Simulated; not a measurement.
CH5NSeSi: results and run times by method

CH5NSeSi (SMILES N=C[SiH2][SeH]) has 9 atoms, and is taken here as neutral and with spin multiplicity 1. A run at the CCSD(T)/def2-TZVPP level (222 basis functions) finished in 1.7 min, on 4 threads of an Arm Neoverse V1.

Neighbour distances include: Si–Se 2.28 Å, Si–C 1.88 Å, C–N 1.27 Å, Se–H 1.47 Å. Single points, computed with an electronic-structure code. Each run used 4 threads of an Arm Neoverse V1.

Method     Basis                       Energy (hartree)  Correlation energy (hartree)  HOMO–LUMO gap (eV)  Dipole (D)  Wall time  Notes
PBE-D4     def2-TZVPP (222 functions)  −2786.33169       –                             3.59                1.49        2.2 s      also forces
r²SCAN-D4  def2-TZVPP (222 functions)  −2786.86377       –                             4.04                1.53        4.2 s      also forces
B3LYP-D4   def2-TZVPP (222 functions)  −2787.02982       –                             5.38                1.54        4.0 s      also forces
PBE0-D4    def2-TZVPP (222 functions)  −2786.44203       –                             5.82                –           2.6 s
ωB97X-V    def2-TZVPP (222 functions)  −2786.65917       –                             10.37               –           7.5 s
B2PLYP     def2-TZVPP (222 functions)  −2786.37667       –                             –                   –           4.9 s      16 frozen orbitals
MP2        def2-QZVPP (423 functions)  −2785.21096       −1.09498                      –                   –           23 s       16 frozen orbitals
CCSD(T)    def2-TZVPP (222 functions)  −2784.88249       −0.82723                      –                   –           1.7 min    16 frozen orbitals

On like hardware and at like settings, r²SCAN-D4/def2-TZVPP took about 1.9 times as long as PBE-D4/def2-TZVPP, and B3LYP-D4/def2-TZVPP about 1.9 times. No ratio to PBE-D4/def2-TZVPP is drawn for the other higher levels, since the runs differ in settings.

The CCSD(T)/def2-TZVPP run was launched with:
    dft run in.yaml --threads 4 --pin off --events-out ev --progress --plain --max-ram 10444MiB

Times are wall-clock times, each measured once on a shared host, where other jobs can slow it. The program was a development build of December 2026, and later builds may differ in speed. Unless noted, its times include a search for a lower state from other starts. The results hold for the settings shown, and need not be converged.
